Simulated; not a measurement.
# TaNH2Cl3F at 2 levels of theory: results, times and hardware

TaNH2Cl3F has 8 atoms, and is taken here as neutral and with spin multiplicity 1. A geometry optimisation at the PBE0/def2-SVP level (124 basis functions) needed 52 s, on 2 threads of an Arm Neoverse V1. Every run below took under a minute.

Neighbour distances at the start: Ta–Cl 2.47 Å, Ta–F 1.93 Å, Ta–N 2.16 Å, N–H 1.06 Å. Geometry optimisation, run with an electronic-structure code. Settings: def2-SVP (124 functions); core potential. PBE0 took 52 s on 2 threads of an Arm Neoverse V1. Result: energy −1592.53638 hartree, dipole 2.74 D.

Neighbour distances at the start: Ta–Cl 2.47 Å, Ta–F 1.93 Å, Ta–N 2.16 Å, N–H 1.06 Å. Geometry optimisation, computed with an electronic-structure code. Settings: def2-SVP (124 functions); core potential. PBE took 26 s on 2 threads of an Intel Xeon Platinum 8259CL (Cascade Lake). Result: energy −1592.47731 hartree, dipole 2.63 D.

The PBE0 run was launched with `dft run input.yaml --threads 2 --pin off --max-ram 3072MiB --backend cpu --events-out ev --progress --plain --runs-dir out`.

Each time is the wall time of a single run on a shared host, where other jobs can slow it. The times of the program are those of a development build of December 2026. Unless noted, its times include a search for a lower state from other starts. The results hold for the settings shown, and need not be converged.
